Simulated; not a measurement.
# The cost of calculations on GeSi47C48

The system is a supercell of composition GeSi47C48 with a charge of −1 per cell. A run at the HSE06 level (96 atoms, 1×1×1 shifted k mesh) took 12 min, on 8 threads of an Arm Neoverse V1, building on an earlier run.

Cell: 96 atoms, edges of 10.718, 10.718 and 10.129 Å, angles of 90°, 90° and 120°, 10.50 Å³ per atom. Single points with forces, computed with an electronic-structure code. Settings: spin-polarised; total moment held. Each run used 8 threads of an Arm Neoverse V1.

| Method | Basis | k mesh | Gap (eV) | Largest force (eV/Å) | Net moment (μB) | Wall time | Notes |
| --- | --- | --- | --- | --- | --- | --- | --- |
| PBE | PAW (an earlier set), 420 eV | 2×2×2 shifted | none | 0.131 | 1.00 | 2.6 min | started from an earlier run; also populations, field gradients and analysis of states |
| r²SCAN | PAW (an earlier set), 500 eV | 1×1×1 shifted | 0.09 | 0.075 | 1.00 | 72 s |  |
| HSE06 | PAW (an earlier set), 420 eV | 1×1×1 shifted | – | 0.107 | – | 12 min | started from an earlier run; also populations, field gradients and analysis of states |

No ratio to PBE is drawn for r²SCAN or HSE06, since the runs differ in settings. At one k point in this cell, the results of HSE06 may be off.

The HSE06 run was launched with `dft run input.yaml --threads 8 --pin off --max-ram 19783MiB --backend cpu --events-out ev --progress --plain --runs-dir out`.

Times are wall-clock times, each measured once on a shared host, where other jobs can slow it. The program was a development build of December 2026, and later builds may differ in speed. With spin, its times can include a search for a lower state. Gaps lie between the cell's highest filled and lowest empty level on the k mesh. The results hold for the settings shown, and need not be converged.
